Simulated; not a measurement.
# How long does r²SCAN take for C3H4AlF?

C3H4AlF has 9 atoms, and is taken here as neutral and with spin multiplicity 1. A run at the r²SCAN-D4/def2-SVP level (94 basis functions) took 1.2 s, on 2 threads of an Intel Xeon Platinum 8375C (Ice Lake). Every run below took under ten seconds.

Neighbour distances include: Al–C 1.94 to 1.98 Å, C–C 1.49 to 1.50 Å, Al–H 1.55 Å, F–H 1.00 Å. No bond of normal length joins C3H3Al and HF, which come within 1.58 Å. Single points, run with an electronic-structure code. Each one ran with 2 threads of an Intel Xeon Platinum 8375C (Ice Lake).

| Method | Basis | Energy (hartree) | Wall time | Notes |
| --- | --- | --- | --- | --- |
| r²SCAN-D4 | def2-SVP (94 functions) | −458.42550 | 1.2 s | no search from other starts |
| HF | STO-3G (33 functions) | −451.28323 | 0.18 s |  |

No cost ratio is given, since the runs differ in settings.

The r²SCAN-D4/def2-SVP run was launched with `dft run input.yaml --threads 2 --pin off --max-ram 4350MiB --events-out events.jsonl --progress --plain --runs-dir runs`.

Times are wall-clock times, each measured once on a shared host, where other jobs can slow it. The program was a development build of December 2026, and later builds may differ in speed. Unless noted, its times include a search for a lower state from other starts. Results belong to these settings; their convergence is not shown here.
